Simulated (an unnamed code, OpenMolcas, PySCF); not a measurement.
Timings for NHO: PBE, CCSD(T) and more

NHO has 3 atoms, and is taken here with a charge of +1 and with spin multiplicity 2. A run at the CCSD(T)/def2-QZVPP level (144 basis functions) finished in 33 s in the unnamed code, on 4 threads of an Arm Neoverse V2.

Neighbour distances: N–O 1.21 Å, N–H 1.03 Å. Single points, run with the unnamed code. Settings: unrestricted.

Method    Basis                       Energy (hartree)  Correlation energy (hartree)  Wall time  Hardware                                            Notes
PBE       cc-pVDZ (33 functions)      −129.97719        –                             0.39 s     1 thread, AMD EPYC 7R13 (Zen 3)
r²SCAN    cc-pVDZ (33 functions)      −130.03752        –                             0.87 s     1 thread, AMD EPYC 7R13 (Zen 3)
HF        cc-pVDZ (33 functions)      −129.44522        –                             0.27 s     1 thread, AMD EPYC 7R13 (Zen 3)
B3LYP     cc-pVDZ (33 functions)      −130.09884        –                             0.45 s     1 thread, AMD EPYC 7R13 (Zen 3)
PBE0      cc-pVDZ (33 functions)      −129.95964        –                             0.45 s     1 thread, AMD EPYC 7R13 (Zen 3)
ωB97M-V   cc-pVDZ (33 functions)      −130.06290        –                             1.4 s      1 thread, AMD EPYC 7R13 (Zen 3)
B2PLYP    cc-pVDZ (33 functions)      −129.99752        –                             0.82 s     1 thread, AMD EPYC 7R13 (Zen 3)                     2 frozen orbitals
RPA@PBE   cc-pVDZ (33 functions)      −129.94077        −0.52950                      0.48 s     1 thread, AMD EPYC 7R13 (Zen 3)                     2 frozen orbitals
CCSD(T)   cc-pVDZ (33 functions)      −129.80392        −0.35870                      2.7 s      1 thread, AMD EPYC 7R13 (Zen 3)                     2 frozen orbitals
CCSD(T)   def2-QZVPP (144 functions)  −129.95253        −0.45768                      33 s       4 threads, Arm Neoverse V2                          2 frozen orbitals
CCSDT(Q)  cc-pVDZ (33 functions)      −129.80868        −0.36346                      15 s       1 thread, AMD EPYC 7R13 (Zen 3)                     2 frozen orbitals
CCSDTQ    cc-pVDZ (33 functions)      −129.80846        −0.36323                      56 s       1 × NVIDIA H100 + 2 threads, AMD EPYC 7R13 (Zen 3)  2 frozen orbitals

No ratio to PBE/cc-pVDZ is drawn for the higher levels, because of different hardware or settings or searches for a lower state. ⟨S²⟩ of the unrestricted determinant reaches 1.12, against 0.75 for a pure spin state. CCSDTQ/cc-pVDZ lies 4.54 millihartree below CCSD(T)/cc-pVDZ. The T1 diagnostic reaches 0.085, so coupled cluster is less dependable here than usual.

Another geometry was used too. Neighbour distances: N–O 1.19 Å, N–H 1.06 Å. Single points, computed with PySCF 2.14.0. Settings: STO-6G (11 functions); unrestricted. Each one ran with 1 thread of an Arm Neoverse V1.

Method   Energy (hartree)  Correlation energy (hartree)  Notes
PBE      −129.49214        –
r²SCAN   −129.57851        –
B3LYP    −129.60693        –
B2PLYP   −129.45970        –                             2 frozen orbitals
MP2      −129.12097        −0.13085                      2 frozen orbitals
CCSD(T)  −129.15838        −0.16826                      2 frozen orbitals
CCSDT    −129.15849        −0.16837                      2 frozen orbitals

At the same numerical settings on the same kind of machine, B2PLYP took about as long as r²SCAN. No ratio to r²SCAN is drawn for the other higher levels, because of a very short run. CCSDT lies 0.11 millihartree below CCSD(T). The T1 diagnostic reaches 0.064, so coupled cluster is less dependable here than usual.

Another geometry was used too. Neighbour distances: N–O 1.20 Å, N–H 1.06 Å. Single points, run with OpenMolcas 26.06. Settings: STO-3G (11 functions). Hardware for each run: 1 thread of an Arm Neoverse V1.

Method   Energy (hartree)  Notes
PBE      −128.25700        unrestricted
r²SCAN   −128.34036        unrestricted
HF       −127.77890        unrestricted
PBE0     −128.25937        unrestricted
CCSD(T)  −127.93896        2 frozen orbitals; restricted open-shell

⟨S²⟩ of the unrestricted determinant reaches 1.12, against 0.75 for a pure spin state.

The CCSD(T)/def2-QZVPP run was launched with:
    dft run in.yaml --threads 4 --pin off --events-out ev --progress --plain --max-ram 9574MiB

Each time is the wall time of a single run on a host shared with other jobs, which makes it rough. Other jobs may have used the GPU too. The unnamed code was a development build of December 2026, and later builds may differ in speed. Unless noted, its times include a search for a lower state from other starts. Results belong to these settings; their convergence is not shown here.
